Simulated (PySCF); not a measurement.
# Timings for C7H10: HSE06 and PBE0

C7H10 (SMILES C=CC1CC=C1C) has 17 atoms, and is taken here as neutral and with spin multiplicity 1. An NMR calculation at the PBE0/pcSseg-1 level (169 basis functions) finished in 23 s in PySCF, on 1 thread of an Intel Xeon Platinum 8375C (Ice Lake). Every run below took under a minute.

Neighbour distances: C–C 1.32 to 1.56 Å, C–H 1.08 to 1.09 Å. NMR calculations, run with PySCF 2.14.0 (with in-house routines). Settings: density fitting. Hardware for each run: 1 thread of an Intel Xeon Platinum 8375C (Ice Lake).

| Method | Basis | Mean C shielding (ppm) | Mean H shielding (ppm) | HOMO–LUMO gap (eV) | Wall time | Notes |
| --- | --- | --- | --- | --- | --- | --- |
| HSE06 | 6-31G (83 functions) | 110.9 | 29.28 | 6.64 | 19 s |  |
| PBE0 | pcSseg-1 (169 functions) | 90.4 | 28.11 | 7.21 | 23 s | also field gradients |

No cost ratio is given, since the runs differ in settings.

Each time is the wall time of a single run on a shared host, where other jobs can slow it. The results hold for the settings shown, and need not be converged.
